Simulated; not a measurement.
# How long does r²SCAN take for C4H5F3Se?

C4H5F3Se (SMILES FCC(F)=C(F)C[SeH]) has 13 atoms, and is taken here as neutral and with spin multiplicity 1. A run at the r²SCAN-D4/def2-SVP level (155 basis functions) needed 2.5 s, on 4 threads of an Arm Neoverse V1.

Neighbour distances include: C–Se 2.00 Å, C–F 1.35 to 1.38 Å, C–C 1.33 to 1.50 Å, Se–H 1.45 Å. Single points, run with an electronic-structure code. Each run used 4 threads of an Arm Neoverse V1.

| Method | Basis | Energy (hartree) | Wall time | Notes |
| --- | --- | --- | --- | --- |
| r²SCAN-D4 | def2-SVP (155 functions) | −2855.60751 | 2.5 s | no search from other starts |
| HF | STO-3G (58 functions) | −2820.15100 | 0.30 s |  |

No ratio is drawn from the two times, since the runs differ in settings.

The r²SCAN-D4/def2-SVP run was launched with `dft run input.yaml --threads 4 --pin off --max-ram 7830MiB --events-out events.jsonl --progress --plain --runs-dir runs`.

Times are wall-clock times, each measured once on a shared host, where other jobs can slow it. The program was a development build of December 2026, and later builds may differ in speed. Unless noted, its times include a search for a lower state from other starts. The results hold for the settings shown, and need not be converged.
